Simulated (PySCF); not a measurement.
# C5H6FN3: results and run times by method

C5H6FN3 (SMILES [H]N=CCn1cc(F)cn1) has 15 atoms, and is taken here as neutral and with spin multiplicity 1. A TDDFT calculation at the PBE0/def2-SVPD level (231 basis functions) finished in 45 s in PySCF, on 1 thread of an Arm Neoverse V2.

Neighbour distances include: C–F 1.34 Å, N–N 1.33 Å, C–N 1.24 to 1.44 Å, C–C 1.38 to 1.52 Å. TDDFT calculations with polarisability, run with PySCF 2.14.0 (with in-house routines). Settings: density fitting. Each one ran with 1 thread of an Arm Neoverse V2.

| Method | Basis | Lowest singlet excitation (eV) | HOMO–LUMO gap (eV) | Wall time | Notes |
| --- | --- | --- | --- | --- | --- |
| KT3 | 6-31G* (138 functions) | 4.85 | 4.74 | 28 s | 1 singlet and 2 triplets; also fields on a grid |
| PBE0 | def2-SVPD (231 functions) | 4.98 | 6.86 | 45 s | 6 singlets and 2 triplets |

No cost ratio is given, since the runs differ in settings.

Each time is the wall time of a single run on a host shared with other jobs, which makes it rough. Results belong to these settings; their convergence is not shown here.
